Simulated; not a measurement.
# The cost of calculations on CH2OSn

CH2OSn has 5 atoms, and is taken here as neutral and with spin multiplicity 1. A run at the r²SCAN-D4/def2-SVP level (64 basis functions) finished in 1.6 s, on 1 thread of an Arm Neoverse V1.

Neighbour distances: C–O 1.14 Å, Sn–H 1.82 to 1.84 Å. No bond of normal length joins CO and SnH2, which come within 2.24 Å. Single points, run with an electronic-structure code. Each run used 1 thread of an Arm Neoverse V1.

| Method | Basis | Energy (hartree) | Wall time | Notes |
| --- | --- | --- | --- | --- |
| r²SCAN-D4 | def2-SVP (64 functions) | −328.68231 | 1.6 s | no search from other starts; core potential |
| HF | STO-3G (39 functions) | −6075.58360 | 0.42 s |  |

No ratio is drawn from the two times, since the runs differ in settings.

The r²SCAN-D4/def2-SVP run was launched with `dft run input.yaml --threads 1 --pin off --max-ram 2610MiB --events-out events.jsonl --progress --plain --runs-dir runs`.

Times are wall-clock times, each measured once on a shared host, where other jobs can slow it. The times of the program are those of a development build of December 2026. Unless noted, its times include a search for a lower state from other starts. The results hold for the settings shown, and need not be converged.
